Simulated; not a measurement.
# Na2Ba4W2O11: results and run times by method

The system is a crystal of composition Na2Ba4W2O11. A run at the r²SCAN level (19 atoms, 3×4×4 k mesh) needed 1.8 min, on 1 thread of an Intel Xeon Platinum 8259CL (Cascade Lake).

Cell: 19 atoms, space group Amm2, edges of 8.710, 6.007 and 6.007 Å, angles of 88.9°, 90° and 90°, 16.54 Å³ per atom. Single points with forces, stress, populations and field gradients, computed with an electronic-structure code. Settings: a 3×4×4 k mesh; no spin polarisation. Each one ran with 1 thread of an Intel Xeon Platinum 8259CL (Cascade Lake).

| Method | Basis | Gap (eV) | Pressure (GPa) | Largest force (eV/Å) | Wall time |
| --- | --- | --- | --- | --- | --- |
| PBE | PAW, 420 eV | 3.21 | −3.7 | 1.148 | 65 s |
| r²SCAN | PAW, 500 eV | 3.54 | −6.7 | 1.591 | 1.8 min |

No ratio is drawn from the two times, since the runs differ in settings. The forces show that the atoms are well away from equilibrium.

The r²SCAN run was launched with `dft run input.yaml --threads 1 --pin off --max-ram 2560MiB --backend cpu --events-out ev --progress --plain --runs-dir out`.

Times are wall-clock times, each measured once on a host shared with other jobs, which makes it rough. The times of the program are those of a development build of December 2026. Gaps are read on the k mesh, which can miss the band edges. The results hold for the settings shown, and need not be converged.
